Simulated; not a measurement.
# SrI2 at 2 levels of theory: results, times and hardware

The system is a crystal of composition SrI2. A relaxation of cell and atoms at the r²SCAN+rVV10 level (6 atoms, 4×4×4 k mesh) needed 95 s, on 2 threads of an Arm Neoverse V2. Every run below took under five minutes.

Starting cell: 6 atoms, space group I-42d, edges of 6.826 Å, angles of 109.9°, 109.9° and 108.6°, 40.80 Å³ per atom. Relaxation of cell and atoms, computed with an electronic-structure code. Further output: fields on a grid. Settings: plane waves to 500 eV with PAW; a 4×4×4 k mesh; no spin polarisation. r²SCAN+rVV10 took 95 s on 2 threads of an Arm Neoverse V2. Result: relaxed volume 41.67 Å³/atom, gap 2.91 eV.

Starting cell: 6 atoms, space group I-42d, edges of 7.285 Å, angles of 121.4°, 121.4° and 87.6°, 44.54 Å³ per atom. Relaxation of cell and atoms, computed with an electronic-structure code. Settings: plane waves to 420 eV with PAW; a 4×4×4 k mesh; no spin polarisation. PBEsol took 1.8 min on 2 threads of an Arm Neoverse V2. Result: relaxed volume 40.80 Å³/atom, gap 2.40 eV.

The r²SCAN+rVV10 run was launched with `dft run input.yaml --threads 2 --pin off --max-ram 2211MiB --backend cpu --events-out ev --progress --plain --runs-dir out`.

Times are wall-clock times, each measured once on a shared host, where other jobs can slow it. The program was a development build of December 2026, and later builds may differ in speed. Gaps are read on the k mesh, which can miss the band edges. Results belong to these settings; their convergence is not shown here.
